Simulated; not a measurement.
# C4H7N: results and run times by method

C4H7N has 12 atoms, and is taken here with a charge of +1 and with spin multiplicity 2. A run at the B3LYP/6-31G* level (89 basis functions) needed 14 s, on 1 thread of an Arm Neoverse V2.

Neighbour distances: C–N 1.37 Å, C–C 1.33 Å, N–H 1.01 Å, C–H 1.08 to 1.09 Å. Single points, computed with an electronic-structure code. Settings: unrestricted. Each one ran with 1 thread of an Arm Neoverse V2.

| Method | Basis | Energy (hartree) | Wall time |
| --- | --- | --- | --- |
| HF | 3-21G (59 functions) | −208.55643 | 1.0 s |
| B3LYP | 6-31G* (89 functions) | −211.07566 | 14 s |

No cost ratio is given, since the runs differ in settings. ⟨S²⟩ of the unrestricted determinant reaches 1.10, against 0.75 for a pure spin state.

The B3LYP/6-31G* run was launched with `dft run in.yaml --threads 1 --pin off --max-ram 2610MiB --events-out events.jsonl --progress --plain --runs-dir runs`.

Each time is the wall time of a single run on a shared host, where other jobs can slow it. The times of the program are those of a development build of December 2026. Unless noted, its times include a search for a lower state from other starts. The results hold for the settings shown, and need not be converged.
